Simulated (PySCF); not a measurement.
# Timings for Nd2H6: PBE, TPSSh and more

Nd2H6 has 8 atoms, and is taken here as neutral and with spin multiplicity 1. A run at the TPSSh level (96 basis functions) needed 6.7 s in PySCF, on 2 threads of an Arm Neoverse V2, building on an earlier run. Every run below took under ten seconds.

Neighbour distances: Nd–Nd 3.70 Å, Nd–H 2.06 to 2.25 Å. Single points with forces, run with PySCF 2.14.0. Settings: Nd lcecp-1-SVP with ECP49, H def2-SVP (96 functions); density fitting; 3 f electrons in the core, outside the multiplicity; started from an earlier run. Each run used 2 threads of an Arm Neoverse V2.
- BP86: 5.1 s; energy −71.48194 hartree, HOMO–LUMO gap 2.74 eV
- PBE: 5.1 s; energy −71.34931 hartree, HOMO–LUMO gap 2.65 eV
- HF: 2.6 s; energy −70.37981 hartree, HOMO–LUMO gap 10.32 eV
- TPSSh: 6.7 s; energy −71.37010 hartree, HOMO–LUMO gap 3.82 eV

No ratio to PBE is drawn for TPSSh, because of a start from an earlier run.

The TPSSh run was launched with `OMP_NUM_THREADS=2 python run.py`.

Times are wall-clock times, each measured once on a host shared with other jobs, which makes it rough. The results hold for the settings shown, and need not be converged.
